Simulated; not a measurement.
# What HF and r²SCAN cost for ZnGeNH2Cl

ZnGeNH2Cl has 6 atoms, and is taken here as neutral and with spin multiplicity 1. A run at the r²SCAN-D4/def2-SVP level (105 basis functions) took 1.2 s, on 2 threads of an Intel Xeon 6975P-C (Granite Rapids). Every run below took under ten seconds.

Neighbour distances: Ge–Cl 2.21 Å, Ge–N 1.79 Å, Zn–H 1.82 Å, N–H 1.01 to 1.07 Å. Single points, computed with an electronic-structure code. Hardware for each run: 2 threads of an Intel Xeon 6975P-C (Granite Rapids).
- r²SCAN-D4 (def2-SVP, 105 functions; no search from other starts): 1.2 s; energy −4371.80160 hartree, HOMO–LUMO gap 2.54 eV
- HF (STO-3G, 52 functions): 1.9 s; energy −4318.45558 hartree

No cost ratio is given, since the runs differ in settings.

The r²SCAN-D4/def2-SVP run was launched with `dft run input.yaml --threads 2 --pin off --max-ram 4350MiB --events-out events.jsonl --progress --plain --runs-dir runs`.

Times are wall-clock times, each measured once on a shared host, where other jobs can slow it. The program was a development build of December 2026, and later builds may differ in speed. Unless noted, its times include a search for a lower state from other starts. Results belong to these settings; their convergence is not shown here.
